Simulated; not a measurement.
# What HF and r²SCAN cost for C3H3Si

C3H3Si (SMILES C#CC=[SiH]) has 7 atoms, and is taken here as neutral and with spin multiplicity 2. A run at the r²SCAN-D4/def2-SVP level (75 basis functions) finished in 4.8 s, on 2 threads of an Intel Xeon at 2.5 GHz (Skylake/Cascade Lake). Every run below took under ten seconds.

Neighbour distances: Si–C 1.81 Å, C–C 1.21 to 1.39 Å, Si–H 1.48 Å, C–H 1.05 to 1.09 Å. Single points, run with an electronic-structure code. Settings: unrestricted. Each one ran with 2 threads of an Intel Xeon at 2.5 GHz (Skylake/Cascade Lake).

| Method | Basis | Energy (hartree) | Wall time | Notes |
| --- | --- | --- | --- | --- |
| r²SCAN-D4 | def2-SVP (75 functions) | −405.16595 | 4.8 s | no search from other starts |
| HF | STO-3G (27 functions) | −399.37349 | 1.5 s |  |

No ratio is drawn from the two times, since the runs differ in settings. ⟨S²⟩ of the unrestricted determinant reaches 1.44, against 0.75 for a pure spin state.

The r²SCAN-D4/def2-SVP run was launched with `dft run input.yaml --threads 2 --pin off --max-ram 4350MiB --events-out events.jsonl --progress --plain --runs-dir runs`.

Each time is the wall time of a single run on a shared host, where other jobs can slow it. The program was a development build of December 2026, and later builds may differ in speed. Unless noted, its times include a search for a lower state from other starts. Results belong to these settings; their convergence is not shown here.
